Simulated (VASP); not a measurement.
# The cost of calculations on Li3Ag

The system is a crystal of composition Li3Ag. A relaxation of cell and atoms at the r²SCAN level (4 atoms, 5×5×5 k mesh) took 4.1 min in VASP, with 1 MPI rank on an Intel Xeon. Every run below took under five minutes.

Starting cell: 4 atoms, space group Pm-3m, edges of 4.030 Å, angles of 90°, 16.36 Å³ per atom. Relaxations of cell and atoms, computed with VASP 6.6.1. Settings: no spin polarisation.

| Method | Basis | k mesh | Relaxed volume (Å³/atom) | Gap (eV) | Wall time | Hardware |
| --- | --- | --- | --- | --- | --- | --- |
| PBE | PAW (Ag, Li_sv), 750 eV | 6×6×6 | 16.86 | none | 59 s | 1 MPI rank, Intel Xeon (Emerald Rapids) |
| r²SCAN | PAW (Ag, Li_sv), 830 eV | 5×5×5 | 16.65 | none | 4.1 min | 1 MPI rank, Intel Xeon |

No cost ratio is given, since the runs differ in hardware and settings. The time of r²SCAN includes a first relaxation with PBE, which took 24 s.

Each step of the r²SCAN run was launched with `mpirun -np 1 vasp_std > vasp.out`.

Times are wall-clock times, each measured once on a host shared with other jobs, which makes it rough. Results belong to these settings; their convergence is not shown here.
